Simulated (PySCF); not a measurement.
# Timings for C7H5NS: ωB97X-D and PBE0

C7H5NS (SMILES N#Cc1cccc(S)c1) has 14 atoms, and is taken here as neutral and with spin multiplicity 1. A TDDFT calculation at the PBE0/def2-SVPD level (227 basis functions) took 36 s in PySCF, on 1 thread of an AMD EPYC 7B13 (Zen 3). Every run below took under five minutes.

Neighbour distances include: C–S 1.77 Å, C–N 1.15 Å, C–C 1.38 to 1.41 Å, S–H 1.33 Å. TDDFT calculation with polarisability and fields on a grid, computed with PySCF 2.14.0 (with in-house routines). Settings: def2-SVPD (227 functions); density fitting. PBE0 (6 singlets and 2 triplets) took 36 s on 1 thread of an AMD EPYC 7B13 (Zen 3). Result: lowest singlet excitation 4.33 eV, HOMO–LUMO gap 5.22 eV.

Another geometry was used too. Neighbour distances include: C–S 1.76 Å, C–N 1.16 Å, C–C 1.39 to 1.43 Å, S–H 1.35 Å. TDDFT calculation with polarisability, computed with PySCF 2.14.0 (with in-house routines). Settings: def2-SVPD (227 functions); density fitting; continuum solvent, chloroform. ωB97X-D (6 singlets) took 97 s on 1 thread of an Intel Xeon at 2.5 GHz. Result: lowest singlet excitation 4.55 eV, HOMO–LUMO gap 8.51 eV.

Each time is the wall time of a single run on a host shared with other jobs, which makes it rough. Results belong to these settings; their convergence is not shown here.
